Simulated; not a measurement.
CH5GeNO: results and run times by method

CH5GeNO (SMILES O[CH]1[NH][GeH2]1) has 9 atoms, and is taken here as neutral and with spin multiplicity 1. A geometry optimisation at the PBE0-D4/def2-TZVP level (171 basis functions) finished in 38 s, on 4 threads of an Arm Neoverse V1. Every run below took under a minute.

Neighbour distances at the start include: Ge–N 2.29 Å, Ge–C 2.32 Å, C–O 1.35 Å, C–N 1.32 Å. Geometry optimisation, run with an electronic-structure code. Settings: def2-TZVP (171 functions). PBE0-D4 took 38 s on 4 threads of an Arm Neoverse V1. Result: energy −2247.64690 hartree, dipole 3.95 D.

Neighbour distances at the start include: Ge–N 1.91 Å, Ge–C 1.90 Å, C–O 1.33 Å, C–N 1.40 Å. Geometry optimisation, computed with an electronic-structure code. Settings: def2-SVP (99 functions). PBE-D4 took 24 s on 4 threads of an Arm Neoverse V1. Result: energy −2247.13375 hartree, dipole 3.44 D.

The PBE0-D4/def2-TZVP run was launched with:
    dft run in.yaml --threads 4 --pin off --events-out ev --progress --plain --max-ram 10444MiB

Times are wall-clock times, each measured once on a shared host, where other jobs can slow it. The times of the program are those of a development build of December 2026. Unless noted, its times include a search for a lower state from other starts. The results hold for the settings shown, and need not be converged.
